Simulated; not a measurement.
# Fe4Si at 3 levels of theory: results, times and hardware

The system is a crystal of composition Fe4Si. A relaxation of cell and atoms at the r²SCAN level (5 atoms, 11×11×11 k mesh) finished in 13 min, on 2 threads of an Arm Neoverse V1.

Starting cell: 5 atoms, space group Fmmm, edges of 9.681, 9.588 and 2.535 Å, angles of 84.5°, 80.4° and 15.1°, 11.68 Å³ per atom. Relaxations of cell and atoms, run with an electronic-structure code. Settings: an 11×11×11 k mesh; spin-polarised. Each one ran with 2 threads of an Arm Neoverse V1.

| Method | Basis | Relaxed volume (Å³/atom) | Gap (eV) | Net moment (μB) | Wall time | Notes |
| --- | --- | --- | --- | --- | --- | --- |
| LDA | PAW, 420 eV | 10.61 | none | 7.64 | 9.8 min | also fields on a grid |
| PBE | PAW, 420 eV | 11.60 | none | 8.80 | 6.4 min | also fields on a grid |
| r²SCAN | PAW, 500 eV | 11.62 | none | 9.84 | 13 min |  |

No ratio to PBE is drawn for r²SCAN, since the runs differ in settings.

The r²SCAN run was launched with `dft run input.yaml --threads 2 --pin off --max-ram 5632MiB --backend cpu --events-out ev --progress --plain --runs-dir out`.

Times are wall-clock times, each measured once on a host shared with other jobs, which makes it rough. The program was a development build of December 2026, and later builds may differ in speed. With spin, its times can include a search for a lower state. Some runs may not have reached the lowest state. The results hold for the settings shown, and need not be converged.
